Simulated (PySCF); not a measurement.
# How long does B3LYP take for C3H11AlFN?

C3H11AlFN (SMILES C[N+](C)(C)[AlH2-][F]) has 17 atoms, and is taken here as neutral and with spin multiplicity 1. A TDDFT calculation at the B3LYP/def2-SVPD level (215 basis functions) took 69 s in PySCF, on 1 thread of an Arm Neoverse N1. Every run below took under five minutes.

Neighbour distances include: Al–F 1.66 Å, Al–N 2.06 Å, C–N 1.45 Å, Al–H 1.55 Å. TDDFT calculation with polarisability and fields on a grid, computed with PySCF 2.14.0 (with in-house routines). Settings: def2-SVPD (215 functions); density fitting. B3LYP (8 singlets and 3 triplets) took 69 s on 1 thread of an Arm Neoverse N1. Result: lowest singlet excitation 6.58 eV, HOMO–LUMO gap 7.31 eV.

The geometry is the same as above. NMR calculation with field gradients, computed with PySCF 2.14.0 (with in-house routines). Settings: pcSseg-1 (164 functions); density fitting. PBE0 took 17 s on 1 thread of an Arm Neoverse V2. Result: mean C shielding 141.0 ppm, mean H shielding 28.94 ppm, HOMO–LUMO gap 8.31 eV.

Times are wall-clock times, each measured once on a host shared with other jobs, which makes it rough. The results hold for the settings shown, and need not be converged.
